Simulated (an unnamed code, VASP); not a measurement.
# The cost of calculations on Sc2As

The system is a crystal of composition Sc2As. A relaxation of cell and atoms at the r²SCAN level (3 atoms, 12×12×12 k mesh) needed 21 min in VASP, with 1 MPI rank on an AMD EPYC (Zen 4).

Starting cell: 3 atoms, space group Fm-3m, edges of 4.496 Å, angles of 60°, 21.42 Å³ per atom. Relaxation of cell and atoms, run with VASP 6.6.1. Settings: plane waves to 550 eV with PAW (As, Sc_sv); a 12×12×12 k mesh; no spin polarisation. r²SCAN took 21 min with 1 MPI rank on an AMD EPYC (Zen 4). Result: relaxed volume 21.49 Å³/atom, no gap.

The time of r²SCAN includes a first relaxation with PBE, which took 3.0 min.

Starting cell: 3 atoms, space group Fm-3m, edges of 4.747 Å, angles of 60°, 25.21 Å³ per atom. Relaxation of cell and atoms, computed with the unnamed code. Settings: plane waves to 420 eV with PAW; a 5×5×5 k mesh; no spin polarisation; PBE. Result: relaxed volume 21.70 Å³/atom, no gap.

Each step of the r²SCAN run was launched with `mpirun -np 1 vasp_std > vasp.out`.

Each time is the wall time of a single run on a host shared with other jobs, which makes it rough. The unnamed code was a development build of December 2026. Results belong to these settings; their convergence is not shown here.
